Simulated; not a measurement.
Timings for BGe: PBE, full CI and more

BGe has 2 atoms, and is taken here with a charge of +1 and with spin multiplicity 3, which need not be its ground state. A run at the full CI/cc-pVTZ level (73 basis functions) needed 2.0 min, on one NVIDIA H100 GPU and 2 threads of an AMD EPYC 7R13 (Zen 3). Every run below took under five minutes.

No bond of normal length joins Ge and B, which come within 2.56 Å. Single points, computed with an electronic-structure code.

Method         Basis                   Energy (hartree)  Correlation energy (hartree)  Wall time  Hardware                                            Notes
PBE            cc-pVDZ (41 functions)  −2100.98054       –                             3.5 s      1 thread, Arm Neoverse V1                           unrestricted
revPBE         cc-pVDZ (41 functions)  −2101.17994       –                             4.9 s      1 thread, Arm Neoverse V1                           unrestricted
r²SCAN         cc-pVDZ (41 functions)  −2101.29796       –                             8.5 s      1 thread, Arm Neoverse V1                           unrestricted; also forces
HF             cc-pVDZ (41 functions)  −2099.60114       –                             1.3 s      1 thread, Arm Neoverse V1                           unrestricted
B3LYP          cc-pVDZ (41 functions)  −2101.38545       –                             2.0 s      1 thread, Arm Neoverse V1                           unrestricted
BHLYP          cc-pVDZ (41 functions)  −2101.30983       –                             2.5 s      1 thread, Arm Neoverse V1                           unrestricted
PBE0           cc-pVDZ (41 functions)  −2101.03233       –                             2.3 s      1 thread, Arm Neoverse V1                           unrestricted; also forces
B2PLYP         cc-pVDZ (41 functions)  −2100.89335       –                             2.2 s      1 thread, Arm Neoverse V1                           15 frozen orbitals; unrestricted
RPA@PBE        cc-pVDZ (41 functions)  −2099.79032       −0.22156                      6.0 s      1 thread, Arm Neoverse V1                           15 frozen orbitals; unrestricted
MRCISD+Q(4,7)  cc-pVDZ (41 functions)  −2099.72445       –                             5.5 s      1 thread, Arm Neoverse V1                           frozen core; restricted open-shell
CCSD(T)        cc-pVDZ (41 functions)  −2099.72129       −0.12015                      4.7 s      1 thread, Arm Neoverse V1                           15 frozen orbitals; unrestricted; also forces
CCSD(T)        cc-pVTZ (73 functions)  −2099.80883       −0.13436                      11 s       1 thread, AMD EPYC 7R13 (Zen 3)                     15 frozen orbitals; unrestricted; also forces
CCSDT          STO-3G (23 functions)   −2075.78330       −0.07300                      1.1 s      1 thread, Arm Neoverse V1                           15 frozen orbitals; unrestricted
CCSDT(Q)       cc-pVDZ (41 functions)  −2099.72328       −0.12215                      8.0 s      1 thread, Arm Neoverse V1                           15 frozen orbitals; unrestricted
full CI        cc-pVDZ (41 functions)  −2099.72311       –                             20 s       1 thread, Arm Neoverse V1                           15 frozen orbitals; restricted open-shell
full CI        cc-pVTZ (73 functions)  −2099.81087       –                             2.0 min    1 × NVIDIA H100 + 2 threads, AMD EPYC 7R13 (Zen 3)  15 frozen orbitals; restricted open-shell

No ratio to PBE/cc-pVDZ is drawn for the higher levels, because of different hardware or settings or searches for a lower state. CCSDT(Q)/cc-pVDZ lies 1.99 millihartree below CCSD(T)/cc-pVDZ. The T1 diagnostic reaches 0.063, so coupled cluster is less dependable here than usual.

The full CI/cc-pVTZ run was launched with:
    dft run in.yaml --threads 2 --pin off --events-out ev --progress --plain --max-ram 31488MiB --backend cuda --devices 0, --max-vram 37GiB

Times are wall-clock times, each measured once on a host shared with other jobs, which makes it rough. Other jobs may have used the GPU too. The times of the program are those of a development build of December 2026. Unless noted, its times include a search for a lower state from other starts. The results hold for the settings shown, and need not be converged.
